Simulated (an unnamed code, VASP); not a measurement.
# Timings for AlB3P4: PBE, HSE06 and more

The system is a crystal of composition AlB3P4. A run at the HSE06 level (8 atoms, 4×4×4 k mesh) needed 89 s in the unnamed code, on 4 threads of an Arm Neoverse V1.

Cell: 8 atoms, space group Amm2, edges of 3.358, 5.934 and 5.934 Å, angles of 70.1°, 90° and 90°, 13.90 Å³ per atom. Single points with forces, stress and bands on a path, run with the unnamed code. Settings: no spin polarisation. Hardware for each run: 4 threads of an Arm Neoverse V1.

| Method | Basis | k mesh | Gap (eV) | Pressure (GPa) | Largest force (eV/Å) | Wall time |
| --- | --- | --- | --- | --- | --- | --- |
| PBE | PAW, 420 eV | 8×6×6 | 0.49 | 1.1 | 0.183 | 9.9 s |
| r²SCAN | PAW, 500 eV | 8×6×6 | 0.74 | 0.0 | 0.006 | 17 s |
| HSE06 | PAW, 420 eV | 4×4×4 | 1.20 | −0.9 | 0.128 | 89 s |
| PBE0 | PAW, 420 eV | 4×4×4 | 1.90 | −1.0 | 0.120 | 94 s |

No ratio to PBE is drawn for r²SCAN, HSE06 or PBE0, since the runs differ in settings.

Starting cell: 8 atoms, space group Amm2, edges of 3.365, 5.951 and 5.951 Å, angles of 70.1°, 90° and 90°, 14.01 Å³ per atom. Relaxation of cell and atoms, run with VASP 6.6.1. Settings: plane waves to 600 eV with PAW (Al, B, P); an 8×4×4 k mesh; no spin polarisation; r²SCAN. Result: relaxed volume 13.86 Å³/atom, gap 0.73 eV.

The HSE06 run was launched with `dft run input.yaml --threads 4 --pin off --max-ram 6451MiB --backend cpu --events-out ev --progress --plain --runs-dir out`.

Times are wall-clock times, each measured once on a host shared with other jobs, which makes it rough. The times of the unnamed code are those of a development build of December 2026. Gaps are read on the k mesh, which can miss the band edges. Results belong to these settings; their convergence is not shown here.
